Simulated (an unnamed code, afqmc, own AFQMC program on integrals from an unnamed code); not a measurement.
# What PBE and CCSD(T) cost for TiSiH3OF2

TiSiH3OF2 has 8 atoms, and is taken here as neutral and with spin multiplicity 2. A run at the CCSD(T)/def2-QZVPP level (424 basis functions) finished in 3.7 min in the unnamed code, on one NVIDIA H100 GPU and 1 thread of an AMD EPYC 7R13 (Zen 3).

Neighbour distances: Ti–F 1.76 Å, Ti–O 1.79 Å, Si–O 1.67 Å, Si–H 1.49 Å. Single points, computed with the unnamed code. Settings: unrestricted. Hardware for each run: one NVIDIA H100 GPU and 1 thread of an AMD EPYC 7R13 (Zen 3).

| Method | Basis | Energy (hartree) | Correlation energy (hartree) | Wall time | Notes |
| --- | --- | --- | --- | --- | --- |
| PBE | def2-TZVP (193 functions) | −1415.40327 | – | 2.3 s |  |
| r²SCAN | def2-TZVP (193 functions) | −1415.87317 | – | 2.6 s |  |
| B3LYP | def2-TZVP (193 functions) | −1416.08644 | – | 2.4 s |  |
| PBE0 | def2-TZVP (193 functions) | −1415.43992 | – | 2.1 s |  |
| ωB97M-V | def2-TZVP (193 functions) | −1415.88402 | – | 7.0 s |  |
| B2PLYP | def2-TZVP (193 functions) | −1415.51829 | – | 3.1 s | 17 frozen orbitals |
| CCSD(T) | def2-TZVPP (241 functions) | −1414.26338 | −1.02404 | 30 s | 17 frozen orbitals |
| CCSD(T) | def2-QZVPP (424 functions) | −1414.37986 | −1.10227 | 3.7 min | 17 frozen orbitals |

No ratio to PBE/def2-TZVP is drawn for the higher levels, because of different settings or searches for a lower state.

The geometry is the same as above. Single point, computed with afqmc (an in-house AFQMC program). Settings: def2-SVP (106 functions); unrestricted; 31 correlated electrons; integrals made beforehand. AFQMC/HF (phaseless, with the HF trial state; statistical error 1.68 millihartree) result: energy −1413.47117 hartree.

The CCSD(T)/def2-QZVPP run was launched with `dft run in.yaml --threads 1 --pin off --events-out ev --progress --plain --max-ram 24576MiB --backend cuda --devices 0, --max-vram 18GiB`.

Each time is the wall time of a single run on a host shared with other jobs, which makes it rough. Other jobs may have used the GPU too. The times of the unnamed code are those of a development build of December 2026. Unless noted, its times include a search for a lower state from other starts. Results belong to these settings; their convergence is not shown here.
